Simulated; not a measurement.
# LiThTe2 at 3 levels of theory: results, times and hardware

The system is a crystal of composition LiThTe2. A run at the r²SCAN level (4 atoms, 10×10×10 k mesh) finished in 24 s, on 2 threads of an Intel Xeon Platinum 8488C (Sapphire Rapids). Every run below took under a minute.

Cell: 4 atoms, space group R-3m, edges of 7.795 Å, angles of 31.9°, 29.43 Å³ per atom. Single points with forces, stress and populations, run with an electronic-structure code. Settings: a 10×10×10 k mesh; no spin polarisation. Hardware for each run: 2 threads of an Intel Xeon Platinum 8488C (Sapphire Rapids).

| Method | Basis | Gap (eV) | Pressure (GPa) | Largest force (eV/Å) | Wall time | Notes |
| --- | --- | --- | --- | --- | --- | --- |
| LDA | PAW, 420 eV | none | −3.4 | 0.256 | 8.7 s |  |
| PBEsol | PAW, 420 eV | none | −2.2 | 0.178 | 9.4 s |  |
| r²SCAN | PAW, 500 eV | none | 0.2 | 0.083 | 24 s | also fields on a grid |

No ratio to LDA is drawn for r²SCAN, since the runs differ in settings.

The r²SCAN run was launched with `dft run input.yaml --threads 2 --pin off --max-ram 3072MiB --backend cpu --events-out ev --progress --plain --runs-dir out`.

Times are wall-clock times, each measured once on a host shared with other jobs, which makes it rough. The times of the program are those of a development build of December 2026. The results hold for the settings shown, and need not be converged.
